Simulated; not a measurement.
# CH3NOSZn at 2 levels of theory: results, times and hardware

CH3NOSZn has 8 atoms, and is taken here with a charge of +1 and with spin multiplicity 2. A run at the PBE0-DH/def2-TZVP level (196 basis functions) needed 46 s, on 4 threads of an Arm Neoverse V2.

Neighbour distances include: Zn–N 1.81 Å, Zn–C 1.97 Å, C–S 1.79 Å, C–O 1.20 Å. Single point with forces, run with an electronic-structure code. Settings: def2-TZVP (196 functions); unrestricted. PBE0-DH (13 frozen orbitals) took 46 s on 4 threads of an Arm Neoverse V2. Result: energy −2346.57336 hartree.

Another geometry was used too. Neighbour distances include: Zn–N 1.77 Å, Zn–C 1.91 Å, C–S 1.72 Å, C–O 1.57 Å. No bond of normal length joins CH2NOSZn and H, which come within 1.43 Å. The geometry need not be a minimum. Single point, run with an electronic-structure code. Settings: ANO-RCC-VTZP (225 functions); restricted open-shell. ωB97X took 83 s on 4 threads of an Arm Neoverse V2. Result: energy −2364.73234 hartree.

The PBE0-DH/def2-TZVP run was launched with `dft run in.yaml --threads 4 --pin off --events-out ev --progress --plain --max-ram 10444MiB`.

Times are wall-clock times, each measured once on a shared host, where other jobs can slow it. The program was a development build of December 2026, and later builds may differ in speed. Unless noted, its times include a search for a lower state from other starts. Results belong to these settings; their convergence is not shown here.
